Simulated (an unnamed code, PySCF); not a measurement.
# What r²SCAN cost for C3H8FGeN

C3H8FGeN (SMILES C=[C](CF)[GeH2][NH2]) has 14 atoms, and is taken here as neutral and with spin multiplicity 1.

Neighbour distances include: Ge–N 1.82 Å, Ge–C 1.97 Å, C–F 1.38 Å, C–C 1.32 to 1.50 Å. Single points, computed with the unnamed code. Each run used 4 threads of an Arm Neoverse V1.

| Method | Basis | Energy (hartree) | Wall time | Notes |
| --- | --- | --- | --- | --- |
| r²SCAN-D4 | def2-SVP (142 functions) | −2350.08155 | 2.1 s | no search from other starts |
| HF | STO-3G (51 functions) | −2320.38451 | 0.22 s |  |

No cost ratio is given, since the runs differ in settings.

Another geometry was used too. Neighbour distances include: Ge–N 1.82 Å, Ge–C 1.96 Å, C–F 1.37 Å, C–C 1.32 to 1.49 Å. TDDFT calculation with polarisability, run with PySCF 2.14.0 (with in-house routines). Settings: def2-SVPD (205 functions); density fitting; PBE0 (6 singlets and 2 triplets). Result: lowest singlet excitation 5.90 eV, HOMO–LUMO gap 7.12 eV.

The r²SCAN-D4/def2-SVP run was launched with `dft run input.yaml --threads 4 --pin off --max-ram 7830MiB --events-out events.jsonl --progress --plain --runs-dir runs`.

Each time is the wall time of a single run on a host shared with other jobs, which makes it rough. The times of the unnamed code are those of a development build of December 2026. Unless noted, its times include a search for a lower state from other starts. Results belong to these settings; their convergence is not shown here.
